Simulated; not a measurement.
# BSnSiH6F at 13 levels of theory: results, times and hardware

BSnSiH6F (SMILES F[SiH2][BH][SnH3]) has 10 atoms, and is taken here as neutral and with spin multiplicity 1. A run at the CCSD(T)/def2-TZVPP level (238 basis functions) needed 57 s, on 4 threads of an Intel Xeon 6975P-C (Granite Rapids).

Neighbour distances include: B–Sn 2.25 Å, Si–F 1.61 Å, B–Si 1.99 Å, Sn–H 1.71 Å. Single points, run with an electronic-structure code. Settings: core potential. Each run used 4 threads of an Intel Xeon 6975P-C (Granite Rapids).

| Method | Basis | Energy (hartree) | Correlation energy (hartree) | HOMO–LUMO gap (eV) | Dipole (D) | Wall time | Notes |
| --- | --- | --- | --- | --- | --- | --- | --- |
| BLYP-D4 | def2-TZVPP (238 functions) | −632.07216 | – | 2.73 | – | 1.6 s |  |
| revPBE-D4 | def2-TZVPP (238 functions) | −632.10621 | – | 2.72 | – | 1.1 s |  |
| B97M-V | def2-TZVPP (238 functions) | −632.05728 | – | 3.15 | – | 6.5 s |  |
| r²SCAN-D4 | def2-TZVPP (238 functions) | −632.14172 | – | 3.16 | 1.54 | 2.9 s | also forces |
| CAM-B3LYP-D4 | def2-TZVPP (238 functions) | −632.10373 | – | 7.15 | – | 3.1 s |  |
| HSE06-D4 | def2-TZVPP (238 functions) | −631.88413 | – | 3.93 | – | 3.0 s |  |
| PBE0-D4 | def2-TZVPP (238 functions) | −631.89964 | – | 4.71 | – | 2.1 s |  |
| B2PLYP | def2-TZVPP (238 functions) | −631.73221 | – | – | – | 6.5 s | 11 frozen orbitals |
| MP2 | def2-QZVPP (446 functions) | −631.04172 | −1.05706 | – | – | 18 s | 11 frozen orbitals |
| RPA@PBE | def2-TZVPP (238 functions) | −631.21856 | −1.31500 | – | – | 4.2 s | 11 frozen orbitals |
| CCSD(T) | def2-TZVPP (238 functions) | −630.83934 | −0.87155 | – | – | 57 s | 11 frozen orbitals |

With matching settings and hardware, B2PLYP/def2-TZVPP took about 4.2 times as long as BLYP-D4/def2-TZVPP, RPA@PBE/def2-TZVPP about 2.7 times and CCSD(T)/def2-TZVPP about 36 times. No ratio to BLYP-D4/def2-TZVPP is drawn for r²SCAN-D4/def2-TZVPP or MP2/def2-QZVPP, since the runs differ in settings.

Neighbour distances at the start include: B–Sn 2.23 Å, Si–F 1.65 Å, B–Si 1.92 Å, Sn–H 1.69 to 1.83 Å. Geometry optimisations, run with an electronic-structure code. Settings: def2-SVP (102 functions); core potential.

| Method | Energy (hartree) | Dipole (D) | Wall time | Hardware |
| --- | --- | --- | --- | --- |
| PBE-D4 | −631.57569 | 1.67 | 23 s | 4 threads, Intel Xeon 6975P-C (Granite Rapids) |
| r²SCAN | −631.86629 | 1.75 | 56 s | 2 threads, AMD EPYC 9R14 (Zen 4) |
| PBE0-D4 | −631.63022 | 1.82 | 64 s | 2 threads, Intel Xeon Platinum 8488C (Sapphire Rapids) |

No ratio to PBE-D4 is drawn for r²SCAN or PBE0-D4, since the runs differ in hardware and settings.

The PBE0-D4/def2-SVP run was launched with `dft run input.yaml --threads 2 --pin off --max-ram 3072MiB --backend cpu --events-out ev --progress --plain --runs-dir out`.

Times are wall-clock times, each measured once on a host shared with other jobs, which makes it rough. The program was a development build of December 2026, and later builds may differ in speed. Unless noted, its times include a search for a lower state from other starts. The results hold for the settings shown, and need not be converged.
